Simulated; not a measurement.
# GaH3SeO at 9 levels of theory: results, times and hardware

GaH3SeO has 6 atoms, and is taken here with a charge of +1 and with spin multiplicity 2. A run at the CCSD(T)/def2-SVP level (93 basis functions) took 1.8 min, on 1 thread of an Arm Neoverse V2. Every run below took under five minutes.

Neighbour distances include: Ga–Se 2.33 Å, Ga–O 1.78 Å, Se–H 1.47 Å, Ga–H 1.55 Å. Single points, computed with an electronic-structure code. Settings: def2-SVP (93 functions); unrestricted. Each run used 1 thread of an Arm Neoverse V2.

| Method | Energy (hartree) | Correlation energy (hartree) | Wall time | Notes |
| --- | --- | --- | --- | --- |
| PBE | −4401.81588 | – | 12 s |  |
| revPBE | −4402.18990 | – | 12 s |  |
| r²SCAN | −4402.49731 | – | 30 s |  |
| HF | −4398.83876 | – | 13 s |  |
| B3LYP | −4402.62848 | – | 17 s |  |
| CAM-B3LYP | −4402.75446 | – | 20 s |  |
| PBE0 | −4401.92504 | – | 19 s |  |
| MP2 | −4399.45420 | −0.61544 | 20 s | 19 frozen orbitals |
| CCSD(T) | −4399.48004 | −0.64128 | 1.8 min | 19 frozen orbitals |

No ratio to PBE is drawn for the higher levels, because of different settings or searches for a lower state. MP2 gives 96 % of the correlation energy of CCSD(T).

The CCSD(T) run was launched with `dft run job.yaml --threads 1 --pin off --max-ram 2610MiB --events-out events.jsonl --progress --plain --runs-dir runs`.

Each time is the wall time of a single run on a host shared with other jobs, which makes it rough. The program was a development build of December 2026, and later builds may differ in speed. Unless noted, its times include a search for a lower state from other starts. The results hold for the settings shown, and need not be converged.
